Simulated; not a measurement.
# How long does r²SCAN take for CrCo3?

The system is a crystal of composition CrCo3. A run at the r²SCAN level (8 atoms, 6×6×4 k mesh) finished in 2.5 min, on 1 thread of an Arm Neoverse V1. Every run below took under five minutes.

Cell: 8 atoms, space group P6_3/mmc, edges of 5.018, 5.018 and 4.071 Å, angles of 90°, 90° and 120°, 11.10 Å³ per atom. Single points with forces, stress and populations, run with an electronic-structure code. Settings: a 6×6×4 k mesh; spin-polarised.

| Method | Basis | Gap (eV) | Pressure (GPa) | Largest force (eV/Å) | Net moment (μB) | Wall time | Hardware |
| --- | --- | --- | --- | --- | --- | --- | --- |
| PBE | PAW, 420 eV | none | −5.3 | 0.470 | 1.94 | 50 s | 1 thread, Intel Xeon Platinum 8488C (Sapphire Rapids) |
| r²SCAN | PAW, 500 eV | none | 1.3 | 0.539 | 12.82 | 2.5 min | 1 thread, Arm Neoverse V1 |

No ratio is drawn from the two times, since the runs differ in hardware and settings.

The r²SCAN run was launched with `dft run input.yaml --threads 1 --pin off --max-ram 3072MiB --backend cpu --events-out ev --progress --plain --runs-dir out`.

Each time is the wall time of a single run on a shared host, where other jobs can slow it. The program was a development build of December 2026, and later builds may differ in speed. Some runs may not have reached the lowest state. Results belong to these settings; their convergence is not shown here.
